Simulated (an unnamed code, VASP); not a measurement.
# Timings for Ti3Nb: PBE, HSE06 and more

The system is a crystal of composition Ti3Nb.

Cell: 4 atoms, space group Amm2, edges of 9.047, 2.896 and 2.896 Å, angles of 67.3°, 90° and 90°, 17.51 Å³ per atom. Single points with forces and stress, run with VASP 6.6.1. Settings: no spin polarisation.

| Method | Basis | k mesh | Gap (eV) | Pressure (GPa) | Largest force (eV/Å) | Wall time | Hardware |
| --- | --- | --- | --- | --- | --- | --- | --- |
| PBE | PAW (Nb_sv, Ti_sv), 520 eV | 2×4×3 | none | −0.7 | 0.107 | 66 s | 1 MPI rank, Intel Xeon Platinum 8375C (Ice Lake) |
| r²SCAN | PAW (Nb_sv, Ti_sv), 550 eV | 3×10×10 | none | −0.3 | 0.051 | 7.9 min | 1 MPI rank, Intel Xeon |

No ratio is drawn from the two times, since the runs differ in hardware and settings. The time of r²SCAN includes a first step with PBE, which took 2.4 min. A busy host probably lengthened the run of PBE.

Another cell: 4 atoms, space group Amm2, edges of 9.092, 2.880 and 2.880 Å, angles of 68°, 90° and 90°, 17.48 Å³ per atom. Single point with forces, stress, bands on a path, DOS, populations and fields on a grid, computed with the unnamed code. Settings: plane waves to 420 eV with PAW; a 4×10×10 k mesh; no spin polarisation; HSE06. Result: no gap, pressure −1.2 GPa, largest force 0.239 eV/Å.

The HSE06 run was launched with `dft run input.yaml --threads 2 --pin off --max-ram 5120MiB --backend cpu --events-out ev --progress --plain --runs-dir out`.

Each time is the wall time of a single run on a host shared with other jobs, which makes it rough. The unnamed code was a development build of December 2026. The 2×4×3 mesh is coarse, and a denser one would cost more. The results hold for the settings shown, and need not be converged.
